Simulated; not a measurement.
# The cost of calculations on NbN2H4SCl

NbN2H4SCl (SMILES [NH2][Nb]([NH2])(=[S])[Cl]) has 9 atoms, and is taken here as neutral and with spin multiplicity 1. A run at the CCSD(T)/def2-TZVPP level (258 basis functions) took 76 s, on 4 threads of an Intel Xeon 6975P-C (Granite Rapids).

Neighbour distances: Nb–Cl 2.31 Å, Nb–S 2.14 Å, Nb–N 1.95 Å, N–H 1.01 Å. Single points, computed with an electronic-structure code. Settings: core potential. Each run used 4 threads of an Intel Xeon 6975P-C (Granite Rapids).

| Method | Basis | Energy (hartree) | Correlation energy (hartree) | HOMO–LUMO gap (eV) | Dipole (D) | Wall time | Notes |
| --- | --- | --- | --- | --- | --- | --- | --- |
| LDA | def2-TZVPP (258 functions) | −1023.71616 | – | 3.77 | – | 0.95 s |  |
| revPBE-D4 | def2-TZVPP (258 functions) | −1027.46535 | – | 3.76 | – | 1.4 s |  |
| B97M-V | def2-TZVPP (258 functions) | −1027.34934 | – | 4.25 | – | 4.8 s |  |
| r²SCAN-D4 | def2-TZVPP (258 functions) | −1027.50059 | – | 4.13 | 4.34 | 3.2 s | also forces |
| HF | def2-mTZVP (127 functions) | −1024.82627 | – | – | 4.59 | 0.85 s | also forces |
| CAM-B3LYP-D4 | def2-TZVPP (258 functions) | −1027.50544 | – | 8.03 | – | 2.7 s |  |
| HSE06-D4 | def2-TZVPP (258 functions) | −1027.12854 | – | 4.93 | – | 2.5 s |  |
| PBE0-D4 | def2-TZVPP (258 functions) | −1027.15008 | – | 5.70 | – | 2.3 s |  |
| PBE-QIDH | def2-TZVPP (258 functions) | −1026.90111 | – | – | – | 4.1 s | 12 frozen orbitals |
| MP2 | def2-QZVPP (455 functions) | −1026.31111 | −1.38962 | – | – | 13 s | 12 frozen orbitals |
| RPA@PBE | def2-TZVPP (258 functions) | −1026.75077 | −1.94212 | – | – | 3.6 s | 12 frozen orbitals |
| CCSD(T) | def2-TZVPP (258 functions) | −1026.23877 | −1.35088 | – | – | 76 s | 12 frozen orbitals |

With matching settings and hardware, PBE-QIDH/def2-TZVPP took about 2.9 times as long as revPBE-D4/def2-TZVPP, RPA@PBE/def2-TZVPP about 2.5 times and CCSD(T)/def2-TZVPP about 54 times. No ratio to revPBE-D4/def2-TZVPP is drawn for r²SCAN-D4/def2-TZVPP or MP2/def2-QZVPP, since the runs differ in settings.

The CCSD(T)/def2-TZVPP run was launched with `dft run in.yaml --threads 4 --pin off --events-out ev --progress --plain --max-ram 10444MiB`.

Times are wall-clock times, each measured once on a shared host, where other jobs can slow it. The program was a development build of December 2026, and later builds may differ in speed. Unless noted, its times include a search for a lower state from other starts. The results hold for the settings shown, and need not be converged.
